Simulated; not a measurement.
BNH5Cl2F at 12 levels of theory: results, times and hardware

BNH5Cl2F has 10 atoms, and is taken here as neutral and with spin multiplicity 1. A run at the CCSD(T)/def2-TZVPP level (247 basis functions) needed 1.9 min, on 8 threads of an Arm Neoverse V1. Every run below took under five minutes.

Neighbour distances: B–Cl 1.79 Å, B–N 1.52 Å, N–H 1.01 Å. No bond of normal length joins its 5 pieces, which come within 0.86 Å. The geometry comes from a search for a transition state. Single points, run with an electronic-structure code. Each run used 8 threads of an Arm Neoverse V1.

Method     Basis                       Energy (hartree)  Correlation energy (hartree)  HOMO–LUMO gap (eV)  Wall time  Notes
BLYP-D4    def2-TZVPP (247 functions)  −1102.99704       –                             –                   1.6 s
PBE-D4     def2-TZVPP (247 functions)  −1102.46559       –                             –                   1.5 s
B97M-V     def2-TZVPP (247 functions)  −1102.75453       –                             –                   6.5 s
r²SCAN-D4  def2-TZVPP (247 functions)  −1102.89024       –                             –                   2.9 s
HF         STO-3G (38 functions)       −1088.18655       –                             –                   0.10 s
B3LYP-D4   def2-TZVPP (247 functions)  −1103.08349       –                             –                   1.8 s
PBE0-D4    def2-TZVPP (247 functions)  −1102.54394       –                             8.81                2.1 s
ωB97M-V    def2-TZVPP (247 functions)  −1102.91652       –                             –                   5.5 s
PBE-QIDH   def2-TZVPP (247 functions)  −1102.34841       –                             –                   3.5 s      13 frozen orbitals
MP2        def2-QZVPP (461 functions)  −1101.76901       −1.11488                      –                   13 s       13 frozen orbitals
RPA@PBE    def2-TZVPP (247 functions)  −1102.19089       −1.63339                      –                   3.5 s      13 frozen orbitals
CCSD(T)    def2-TZVPP (247 functions)  −1101.73063       −1.10998                      –                   1.9 min    13 frozen orbitals

With matching settings and hardware, PBE-QIDH/def2-TZVPP took about 2.4 times as long as PBE-D4/def2-TZVPP, RPA@PBE/def2-TZVPP about 2.4 times and CCSD(T)/def2-TZVPP about 76 times. No ratio to PBE-D4/def2-TZVPP is drawn for MP2/def2-QZVPP, since the runs differ in settings.

The CCSD(T)/def2-TZVPP run was launched with:
    dft run in.yaml --threads 8 --pin off --events-out ev --progress --plain --max-ram 19148MiB

Each time is the wall time of a single run on a host shared with other jobs, which makes it rough. The program was a development build of December 2026, and later builds may differ in speed. Unless noted, its times include a search for a lower state from other starts. Results belong to these settings; their convergence is not shown here.
